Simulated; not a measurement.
# How long does CCSD(T) take for C5H5ClO2?

C5H5ClO2 (SMILES O=C1CC(Cl)=CCO1) has 13 atoms, and is taken here as neutral and with spin multiplicity 1. A run at the CCSD(T)/def2-SVP level (141 basis functions) finished in 9.9 s, on 4 threads of an AMD EPYC 9R45 (Zen 5). Every run below took under a minute.

Neighbour distances: C–Cl 1.75 Å, C–O 1.20 to 1.43 Å, C–C 1.33 to 1.53 Å, C–H 1.09 to 1.11 Å. Single points, computed with an electronic-structure code. Hardware for each run: 4 threads of an AMD EPYC 9R45 (Zen 5).

| Method | Basis | Energy (hartree) | Correlation energy (hartree) | Wall time | Notes |
| --- | --- | --- | --- | --- | --- |
| MP2 | def2-TZVPP (329 functions) | −803.04971 | −1.43988 | 3.6 s | 12 frozen orbitals |
| CCSD(T) | def2-SVP (141 functions) | −802.29353 | −1.23911 | 9.9 s | 12 frozen orbitals |

No ratio is drawn from the two times, since the runs differ in settings.

Another geometry was used too. Neighbour distances: C–Cl 1.73 Å, C–O 1.20 to 1.42 Å, C–C 1.32 to 1.52 Å, C–H 1.08 to 1.10 Å. Single point, computed with an electronic-structure code. Settings: def2-SVP (141 functions); no search from other starts. r²SCAN-D4 took 0.80 s on 4 threads of an AMD EPYC 9R45 (Zen 5). Result: energy −803.56336 hartree.

The CCSD(T)/def2-SVP run was launched with `dft run input.yaml --threads 4 --pin off --max-ram 7830MiB --events-out events.jsonl --progress --plain --runs-dir runs`.

Times are wall-clock times, each measured once on a shared host, where other jobs can slow it. The times of the program are those of a development build of December 2026. Unless noted, its times include a search for a lower state from other starts. The results hold for the settings shown, and need not be converged.
